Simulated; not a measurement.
Timings for SiH2Cl: PBE, full CI and more

SiH2Cl (SMILES [SiH2]Cl) has 4 atoms, and is taken here as neutral and with spin multiplicity 4, which need not be its ground state. A run at the full CI/STO-3G level (20 basis functions) needed 0.58 s, on 1 thread of an AMD EPYC 7R43 (Zen 3). Every run below took under a minute.

Neighbour distances: Si–Cl 2.02 Å, Si–H 1.45 Å. Single points, run with an electronic-structure code. Settings: STO-3G (20 functions); unrestricted. Each run used 1 thread of an AMD EPYC 7R43 (Zen 3).

Method    Energy (hartree)  Correlation energy (hartree)  Wall time  Notes
BLYP      −742.05002        –                             1.9 s
PBE       −741.77382        –                             2.0 s
r²SCAN    −742.11122        –                             4.8 s
HF        −740.97382        –                             0.34 s
HSE06     −741.87125        –                             2.5 s
PBE0      −741.88501        –                             2.2 s
ωB97M-V   −742.18974        –                             19 s
B2PLYP    −741.81781        –                             2.5 s      10 frozen orbitals
MP2       −740.99886        −0.02504                      0.40 s     10 frozen orbitals
RPA@PBE   −741.05718        −0.11471                      2.6 s      10 frozen orbitals
CCSD(T)   −741.01628        −0.04246                      0.55 s     10 frozen orbitals
CCSDT     −741.01681        −0.04299                      0.95 s     10 frozen orbitals
CCSDT(Q)  −741.01683        −0.04300                      1.1 s      10 frozen orbitals
CCSDTQ    −741.01684        −0.04302                      34 s       10 frozen orbitals
full CI   −741.01683        –                             0.58 s     10 frozen orbitals

No ratio to PBE is drawn for the higher levels, because of different settings or searches for a lower state. CCSDTQ lies 0.56 millihartree below CCSD(T).

The full CI run was launched with:
    dft run molecule.yaml --threads 1 --pin off --max-ram 2610MiB --events-out events.jsonl --progress --plain --runs-dir runs

Times are wall-clock times, each measured once on a shared host, where other jobs can slow it. The times of the program are those of a development build of December 2026. Unless noted, its times include a search for a lower state from other starts. Results belong to these settings; their convergence is not shown here.
